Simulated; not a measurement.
# Ge2F3: results and run times by method

Ge2F3 has 5 atoms, and is taken here as neutral and with spin multiplicity 2. A run at the CCSD(T)/def2-SVP level (106 basis functions) took 40 s, on 4 threads of an Arm Neoverse V1, building on an earlier run. Every run below took under a minute.

Neighbour distances: Ge–Ge 2.53 Å, Ge–F 1.74 to 1.76 Å. Single points, run with an electronic-structure code. Settings: unrestricted; no search from other starts; started from an earlier run. Hardware for each run: 4 threads of an Arm Neoverse V1.

| Method | Basis | Energy (hartree) | Correlation energy (hartree) | Dipole (D) | Wall time | Notes |
| --- | --- | --- | --- | --- | --- | --- |
| PBE-D4 | def2-TZVP (189 functions) | −4452.87481 | – | 2.59 | 3.6 s | also forces |
| r²SCAN-D4 | def2-TZVP (189 functions) | −4453.63037 | – | – | 8.0 s |  |
| PBE0-D4 | def2-TZVP (189 functions) | −4452.95976 | – | – | 6.5 s |  |
| r²SCANh-D4 | def2-TZVP (189 functions) | −4453.59351 | – | – | 11 s |  |
| PBE-QIDH | def2-TZVP (189 functions) | −4452.25213 | – | – | 9.0 s | 21 frozen orbitals |
| CCSD(T) | def2-SVP (106 functions) | −4449.34151 | −0.99336 | – | 40 s | 21 frozen orbitals |

No ratio to PBE-D4/def2-TZVP is drawn for the higher levels, since the runs differ in settings.

The CCSD(T)/def2-SVP run was launched with `dft run in.yaml --threads 4 --pin off --events-out ev --progress --plain --max-ram 4787MiB`.

Times are wall-clock times, each measured once on a shared host, where other jobs can slow it. The program was a development build of December 2026, and later builds may differ in speed. Results belong to these settings; their convergence is not shown here.
